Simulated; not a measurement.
# What PBE and PBE0 cost for Al12N12H30

Al12N12H30 has 54 atoms, and is taken here with a charge of +1 and with spin multiplicity 2. A run at the PBE0-D4/def2-SVP level (534 basis functions) took 35 s, on one NVIDIA H100 GPU and 2 threads of an AMD EPYC 7R13 (Zen 3). Every run below took under a minute.

Neighbour distances: Al–Al 2.97 Å, Al–N 1.88 to 2.00 Å, Al–H 1.60 to 1.61 Å, N–H 1.03 to 1.04 Å. Single points, run with an electronic-structure code. Settings: def2-SVP (534 functions); unrestricted; no search from other starts; density fitting. Each one ran with one NVIDIA H100 GPU and 2 threads of an AMD EPYC 7R13 (Zen 3).

| Method | Energy (hartree) | Wall time | Notes |
| --- | --- | --- | --- |
| PBE-D4 | −3581.38397 | 38 s | started from an earlier run |
| PBE0-D4 | −3581.73333 | 35 s |  |

No cost ratio is given, since the runs differ in settings.

The PBE0-D4 run was launched with `dft run in.yaml --threads 2 --pin off --events-out ev --progress --plain --max-ram 32768MiB --backend cuda --devices 0, --max-vram 18GiB`.

Each time is the wall time of a single run on a host shared with other jobs, which makes it rough. Other jobs may have used the GPU too. The times of the program are those of a development build of December 2026. The results hold for the settings shown, and need not be converged.
